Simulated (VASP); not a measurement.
# What PBE and HSE06 cost for NaGa15As15

The system is a supercell of composition NaGa15As15 with a charge of +1 per cell. A run at the HSE06 level (31 atoms, 1×1×1 shifted k mesh) took 17 min in VASP, with 1 MPI rank on an AMD EPYC (Zen 5).

Cell: 31 atoms, edges of 9.812 Å, angles of 109.5°, 23.46 Å³ per atom. Single points with forces and stress, run with VASP 6.6.1. Settings: no spin polarisation.

| Method | Basis | k mesh | Largest force (eV/Å) | Wall time | Hardware | Notes |
| --- | --- | --- | --- | --- | --- | --- |
| PBE | PAW (As, Ga_d, Na_pv), 400 eV | 1×1×1 | 0.282 | 2.3 min | 1 MPI rank, Intel Xeon (Emerald Rapids) |  |
| r²SCAN | PAW (As, Ga_d, Na_pv), 440 eV | 1×1×1 shifted | 0.251 | 18 min | 1 MPI rank, AMD EPYC (Zen 5) | symmetry off; also fields on a grid |
| HSE06 | PAW (As, Ga_d, Na_pv), 400 eV | 1×1×1 shifted | 0.254 | 17 min | 1 MPI rank, AMD EPYC (Zen 5) | PRECFOCK = Fast; symmetry off; also fields on a grid |

No ratio to PBE is drawn for r²SCAN or HSE06, since the runs differ in hardware and settings. The times of r²SCAN and HSE06 include a first step with PBE, which took 4.8 min and 2.5 min.

Each step of the HSE06 run was launched with `mpirun -np 1 vasp_std > vasp.out`.

Each time is the wall time of a single run on a host shared with other jobs, which makes it rough. The 1×1×1 mesh is coarse, and a denser one would cost more. The results hold for the settings shown, and need not be converged.
